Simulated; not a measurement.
# How long does CCSD(T) take for COS2?

COS2 (SMILES O=C=S=S) has 4 atoms, and is taken here as neutral and with spin multiplicity 1. A run at the CCSD(T)/def2-TZVPP level (146 basis functions) took 18 s, on 2 threads of an Arm Neoverse V2. Every run below took under a minute.

Neighbour distances: S–S 2.00 Å, C–S 1.62 Å, C–O 1.14 Å. Single points, run with an electronic-structure code. Each one ran with 2 threads of an Arm Neoverse V2.

| Method | Basis | Energy (hartree) | Correlation energy (hartree) | HOMO–LUMO gap (eV) | Dipole (D) | Wall time | Notes |
| --- | --- | --- | --- | --- | --- | --- | --- |
| PBE0 | def2-TZVPD (169 functions) | −909.33747 | – | 3.27 | 2.87 | 3.6 s | also forces |
| CCSD(T) | def2-TZVPP (146 functions) | −908.57589 | −0.77339 | – | – | 18 s | 12 frozen orbitals |

No ratio is drawn from the two times, since the runs differ in settings.

The CCSD(T)/def2-TZVPP run was launched with `dft run input.yaml --threads 2 --pin off --max-ram 4350MiB --events-out events.jsonl --progress --plain --runs-dir runs`.

Times are wall-clock times, each measured once on a shared host, where other jobs can slow it. The times of the program are those of a development build of December 2026. Unless noted, its times include a search for a lower state from other starts. The results hold for the settings shown, and need not be converged.
